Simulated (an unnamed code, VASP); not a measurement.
# Timings for CrPb3: PBE and r²SCAN

The system is a crystal of composition CrPb3. A run at the r²SCAN level (4 atoms, 6×6×6 k mesh) finished in 2.7 min in VASP, with 1 MPI rank on an Intel Xeon Platinum 8488C (Sapphire Rapids).

Starting cell: 4 atoms, space group Pm-3m, edges of 4.822 Å, angles of 90°, 28.03 Å³ per atom. Relaxation of cell and atoms, computed with the unnamed code. Further output: populations. Settings: plane waves to 420 eV with PAW; a 10×10×10 k mesh; spin-polarised; PBE. Result: relaxed volume 27.75 Å³/atom, no gap, net moment 4.40 μB.

Another cell: 4 atoms, space group Pm-3m, edges of 4.603 Å, angles of 90°, 24.39 Å³ per atom. Single point, run with VASP 6.6.1. Settings: plane waves to 550 eV with PAW (Cr_pv, Pb_d); a 6×6×6 k mesh; no spin polarisation. r²SCAN took 2.7 min with 1 MPI rank on an Intel Xeon Platinum 8488C (Sapphire Rapids). Result: no gap, pressure 2.0 GPa.

The time of r²SCAN includes a first step with PBE, which took 37 s.

Each step of the r²SCAN run was launched with `mpirun -np 1 vasp_std > vasp.out`.

Each time is the wall time of a single run on a shared host, where other jobs can slow it. The results hold for the settings shown, and need not be converged.
